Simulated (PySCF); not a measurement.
# C6H10O2 at 2 levels of theory: results, times and hardware

C6H10O2 (SMILES C=CCOC(=O)CC) has 18 atoms, and is taken here as neutral and with spin multiplicity 1. An NMR calculation at the PBE0/6-311G** level (204 basis functions) needed 25 s in PySCF, on 1 thread of an AMD EPYC 7B13 (Zen 3). Every run below took under a minute.

Neighbour distances: C–O 1.20 to 1.42 Å, C–C 1.32 to 1.52 Å, C–H 1.08 to 1.10 Å. NMR calculation, computed with PySCF 2.14.0 (with in-house routines). Settings: 6-311G** (204 functions); density fitting. PBE0 took 25 s on 1 thread of an AMD EPYC 7B13 (Zen 3). Result: mean C shielding 100.0 ppm, mean H shielding 28.51 ppm, HOMO–LUMO gap 7.96 eV.

Another geometry was used too. Neighbour distances: C–O 1.20 to 1.42 Å, C–C 1.33 to 1.51 Å, C–H 1.09 to 1.10 Å. TDDFT calculation with polarisability, computed with PySCF 2.14.0 (with in-house routines). Settings: def2-SVPD (246 functions); density fitting; continuum solvent, chloroform. CAM-B3LYP (6 singlets) took 45 s on 1 thread of an Intel Xeon Platinum 8581C (Emerald Rapids). Result: lowest singlet excitation 6.14 eV, HOMO–LUMO gap 10.21 eV.

Times are wall-clock times, each measured once on a host shared with other jobs, which makes it rough. Results belong to these settings; their convergence is not shown here.
